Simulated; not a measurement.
What PBE and r²SCAN cost for NiGe2

The system is a crystal of composition NiGe2. A run at the r²SCAN level (3 atoms, 10×10×10 k mesh) took 15 s, on 1 thread of an Intel Xeon at 2.5 GHz (Skylake/Cascade Lake).

Cell: 3 atoms, space group Fm-3m, edges of 4.072 Å, angles of 60°, 15.91 Å³ per atom. Single points with forces and stress, run with an electronic-structure code. Settings: a 10×10×10 k mesh; no spin polarisation. Each one ran with 1 thread of an Intel Xeon at 2.5 GHz (Skylake/Cascade Lake).

Method  Basis        Gap (eV)  Pressure (GPa)  Wall time  Notes
PBE     PAW, 420 eV  none      0.0             52 s       also bands on a path, DOS, Bader charges, populations and fields on a grid
r²SCAN  PAW, 500 eV  none      −4.3            15 s

No cost ratio is given, since the runs differ in settings.

The r²SCAN run was launched with:
    dft run input.yaml --threads 1 --pin off --max-ram 2560MiB --backend cpu --events-out ev --progress --plain --runs-dir out

Each time is the wall time of a single run on a shared host, where other jobs can slow it. The times of the program are those of a development build of December 2026. Results belong to these settings; their convergence is not shown here.
